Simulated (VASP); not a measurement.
# What PBE and HSE06 cost for BSi16C14

The system is a supercell of composition BSi16C14. A run at the HSE06 level (31 atoms, 1×1×1 shifted k mesh) needed 9.0 min in VASP, with 1 MPI rank on an AMD EPYC (Zen 5). Every run below took under ten minutes.

Cell: 31 atoms, edges of 6.188, 6.188 and 10.129 Å, angles of 90°, 90° and 120°, 10.83 Å³ per atom. Single points with forces, stress and populations, run with VASP 6.6.1. Settings: a 1×1×1 shifted k mesh; spin-polarised; symmetry off; total moment held. Each run used 1 MPI rank on an AMD EPYC (Zen 5).

| Method | Basis | Pressure (GPa) | Largest force (eV/Å) | Net moment (μB) | Wall time | Notes |
| --- | --- | --- | --- | --- | --- | --- |
| PBE | PAW (B, C, Si), 520 eV | 2.1 | 0.046 | 1.00 | 1.9 min |  |
| r²SCAN | PAW (B, C, Si), 580 eV | −1.1 | 0.188 | 1.00 | 6.0 min | also fields on a grid |
| HSE06 | PAW (B, C, Si), 520 eV | −3.0 | 0.174 | 1.00 | 9.0 min | PRECFOCK = Fast; also field gradients |

No ratio to PBE is drawn for r²SCAN or HSE06, since the runs differ in settings. The times of r²SCAN and HSE06 include a first step with PBE, which took 1.9 min and 87 s.

Each step of the HSE06 run was launched with `mpirun -np 1 vasp_std > vasp.out`.

Times are wall-clock times, each measured once on a host shared with other jobs, which makes it rough. The 1×1×1 mesh is coarse, and a denser one would cost more. The results hold for the settings shown, and need not be converged.
